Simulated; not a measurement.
# How long does CCSD(T) take for C2H4ClNOSi?

C2H4ClNOSi (SMILES N[Si]1(Cl)C=C1O) has 10 atoms, and is taken here as neutral and with spin multiplicity 1. A run at the CCSD(T)/def2-TZVPP level (264 basis functions) took 3.3 min, on 4 threads of an Arm Neoverse V2.

Neighbour distances include: Si–Cl 2.05 Å, Si–N 1.69 Å, Si–C 1.78 Å, C–O 1.33 Å. Single points, computed with an electronic-structure code. Hardware for each run: 4 threads of an Arm Neoverse V2.

| Method | Basis | Energy (hartree) | Correlation energy (hartree) | HOMO–LUMO gap (eV) | Dipole (D) | Wall time | Notes |
| --- | --- | --- | --- | --- | --- | --- | --- |
| PBE-D4 | def2-TZVPP (264 functions) | −957.86083 | – | 5.34 | 2.37 | 2.7 s | also forces |
| r²SCAN-D4 | def2-TZVPP (264 functions) | −958.26621 | – | 5.88 | 2.43 | 4.9 s | also forces |
| B3LYP-D4 | def2-TZVPP (264 functions) | −958.47697 | – | 7.26 | 2.38 | 6.0 s | also forces |
| PBE0-D4 | def2-TZVPP (264 functions) | −957.93068 | – | 7.70 | – | 4.0 s |  |
| ωB97X-V | def2-TZVPP (264 functions) | −958.24827 | – | 12.21 | – | 8.5 s |  |
| B2PLYP | def2-TZVPP (264 functions) | −958.02052 | – | – | – | 6.5 s | 14 frozen orbitals |
| MP2 | def2-QZVPP (488 functions) | −957.12031 | −1.14059 | – | – | 28 s | 14 frozen orbitals |
| CCSD(T) | def2-TZVPP (264 functions) | −957.08893 | −1.14061 | – | – | 3.3 min | 14 frozen orbitals |

At the same numerical settings on the same kind of machine, r²SCAN-D4/def2-TZVPP took about 1.8 times as long as PBE-D4/def2-TZVPP, and B3LYP-D4/def2-TZVPP about 2.2 times. No ratio to PBE-D4/def2-TZVPP is drawn for the other higher levels, since the runs differ in settings.

The CCSD(T)/def2-TZVPP run was launched with `dft run in.yaml --threads 4 --pin off --events-out ev --progress --plain --max-ram 10444MiB`.

Each time is the wall time of a single run on a host shared with other jobs, which makes it rough. The times of the program are those of a development build of December 2026. Unless noted, its times include a search for a lower state from other starts. The results hold for the settings shown, and need not be converged.
